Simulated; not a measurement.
C2H5Si: results and run times by method

C2H5Si has 8 atoms, and is taken here with a charge of +1 and with spin multiplicity 1. A run at the CCSD(T)/def2-TZVPP level (174 basis functions) needed 6.5 s, on 2 threads of an AMD EPYC 9B45 (Zen 5). Every run below took under ten seconds.

Neighbour distances: Si–C 2.14 to 2.29 Å, C–C 1.22 Å, Si–H 1.47 to 1.48 Å, C–H 1.07 to 1.08 Å. Single points, run with an electronic-structure code. Settings: def2-TZVPP (174 functions). Each run used 2 threads of an AMD EPYC 9B45 (Zen 5).

Method     Energy (hartree)  Correlation energy (hartree)  HOMO–LUMO gap (eV)  Wall time  Notes
PBE-D4     −368.10758        –                             –                   0.60 s
r²SCAN-D4  −368.28847        –                             –                   0.95 s
B3LYP-D4   −368.40120        –                             –                   0.90 s
PBE0-D4    −368.14423        –                             7.70                0.85 s
ωB97M-V    −368.30290        –                             –                   2.1 s
CCSD(T)    −367.74567        −0.47734                      –                   6.5 s      7 frozen orbitals

On like hardware and at like settings, CCSD(T) took about 3.0 times as long as ωB97M-V.

The CCSD(T) run was launched with:
    dft run in.yaml --threads 2 --pin off --events-out ev --progress --plain --max-ram 4352MiB

Times are wall-clock times, each measured once on a host shared with other jobs, which makes it rough. The program was a development build of December 2026, and later builds may differ in speed. Unless noted, its times include a search for a lower state from other starts. The results hold for the settings shown, and need not be converged.
